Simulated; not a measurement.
The cost of calculations on CH3GaO

CH3GaO has 6 atoms, and is taken here as neutral and with spin multiplicity 1. A run at the CCSD(T)/def2-TZVPP level (152 basis functions) finished in 8.5 s, on 8 threads of an Arm Neoverse V1. Every run below took under ten seconds.

Neighbour distances: Ga–O 2.31 Å, C–O 1.21 Å, Ga–H 1.68 Å, C–H 1.10 Å. The geometry need not be a minimum. Single points, computed with an electronic-structure code. Each run used 8 threads of an Arm Neoverse V1.

Method     Basis                       Energy (hartree)  Correlation energy (hartree)  HOMO–LUMO gap (eV)  Wall time  Notes
BLYP-D4    def2-TZVPP (152 functions)  −2040.03807       –                             –                   0.65 s
PBE-D4     def2-TZVPP (152 functions)  −2039.55665       –                             –                   0.65 s
B97M-V     def2-TZVPP (152 functions)  −2039.58381       –                             –                   2.3 s
r²SCAN-D4  def2-TZVPP (152 functions)  −2039.89766       –                             –                   1.1 s
B3LYP-D4   def2-TZVPP (152 functions)  −2040.04110       –                             –                   0.65 s
PBE0-D4    def2-TZVPP (152 functions)  −2039.59014       –                             3.09                0.65 s
ωB97M-V    def2-TZVPP (152 functions)  −2039.82648       –                             –                   2.0 s
B2PLYP     def2-TZVPP (152 functions)  −2039.52566       –                             –                   1.1 s      11 frozen orbitals
MP2        def2-QZVPP (293 functions)  −2038.64709       −0.88294                      –                   3.7 s      11 frozen orbitals
RPA@PBE    def2-TZVPP (152 functions)  −2038.63497       −0.97750                      –                   1.4 s      11 frozen orbitals
CCSD(T)    def2-TZVPP (152 functions)  −2038.36698       −0.64843                      –                   8.5 s      11 frozen orbitals

With matching settings and hardware, B2PLYP/def2-TZVPP took about 0.49 times as long as B97M-V/def2-TZVPP, RPA@PBE/def2-TZVPP about 0.62 times and CCSD(T)/def2-TZVPP about 3.8 times. A ratio under one can come from fewer iterations or a quieter host. No ratio to B97M-V/def2-TZVPP is drawn for B3LYP-D4/def2-TZVPP, PBE0-D4/def2-TZVPP or MP2/def2-QZVPP, because of different settings or a very short run.

The CCSD(T)/def2-TZVPP run was launched with:
    dft run in.yaml --threads 8 --pin off --events-out ev --progress --plain --max-ram 19148MiB

Each time is the wall time of a single run on a shared host, where other jobs can slow it. The program was a development build of December 2026, and later builds may differ in speed. Unless noted, its times include a search for a lower state from other starts. Results belong to these settings; their convergence is not shown here.
